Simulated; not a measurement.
# The cost of calculations on AlSi5

AlSi5 has 6 atoms, and is taken here with a charge of +1 and with spin multiplicity 1. A run at the PBE0-D4/def2-TZVP level (222 basis functions) took 5.5 s, on 4 threads of an Arm Neoverse V2.

Neighbour distances: Si–Si 2.34 to 2.74 Å, Al–Si 2.45 to 2.75 Å. Single points, computed with an electronic-structure code. Settings: def2-TZVP (222 functions); no search from other starts. Hardware for each run: 4 threads of an Arm Neoverse V2.

| Method | Energy (hartree) | HOMO–LUMO gap (eV) | Wall time | Notes |
| --- | --- | --- | --- | --- |
| PBE-D4 | −1688.81993 | 0.00 | 4.2 s | started from an earlier run |
| r²SCAN-D4 | −1689.48898 | 0.04 | 9.0 s | started from an earlier run |
| PBE0-D4 | −1688.94228 | 1.22 | 5.5 s |  |

No ratio to PBE-D4 is drawn for r²SCAN-D4 or PBE0-D4, because of different settings or a start from an earlier run.

The PBE0-D4 run was launched with `dft run in.yaml --threads 4 --pin off --events-out ev --progress --plain --max-ram 4787MiB`.

Times are wall-clock times, each measured once on a shared host, where other jobs can slow it. The program was a development build of December 2026, and later builds may differ in speed. Results belong to these settings; their convergence is not shown here.
